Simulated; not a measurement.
# AlSi127: results and run times by method

The system is a supercell of composition AlSi127 with a charge of −1 per cell. A run at the HSE06 level (128 atoms, 1×1×1 shifted k mesh) took 54 s, on one NVIDIA GB200 GPU and 8 threads of an Arm Neoverse V2. Every run below took under five minutes.

Cell: 128 atoms, edges of 15.366 Å, angles of 60°, 20.04 Å³ per atom. Single points with forces, populations and analysis of states, computed with an electronic-structure code. Settings: a 1×1×1 shifted k mesh; no spin polarisation; symmetry off.

| Method | Basis | Gap (eV) | Largest force (eV/Å) | Wall time | Hardware |
| --- | --- | --- | --- | --- | --- |
| LDA | PAW, 420 eV | 0.62 | 0.043 | 12 s | 1 × NVIDIA H100 + 4 threads, AMD EPYC 7R13 (Zen 3) |
| PBE | PAW, 420 eV | 0.73 | 0.050 | 13 s | 1 × NVIDIA H100 + 4 threads, AMD EPYC 7R13 (Zen 3) |
| r²SCAN | PAW, 500 eV | 0.93 | 0.039 | 20 s | 1 × NVIDIA H100 + 4 threads, AMD EPYC 7R13 (Zen 3) |
| HSE06 | PAW, 420 eV | 1.34 | 0.039 | 54 s | 1 × NVIDIA GB200 + 8 threads, Arm Neoverse V2 |
| PBE0 | PAW, 420 eV | 2.03 | 0.039 | 1.7 min | 1 × NVIDIA H100 + 4 threads, AMD EPYC 7R13 (Zen 3) |

No ratio to PBE is drawn for r²SCAN, HSE06 or PBE0, because of different hardware or settings or a GPU on a shared host. From PBE to HSE06 the gap goes from 0.73 to 1.34 eV.

The HSE06 run was launched with `dft run in.yaml --threads 8 --pin off --max-ram 118750MiB --runs-dir r --events-out ev --progress --plain --backend cuda --devices 0, --max-vram 170GiB`.

Times are wall-clock times, each measured once on a shared host, where other jobs can slow it. Other jobs may have used the GPU too. The times of the program are those of a development build of December 2026. Gaps lie between the cell's highest filled and lowest empty level on the k mesh. The results hold for the settings shown, and need not be converged.
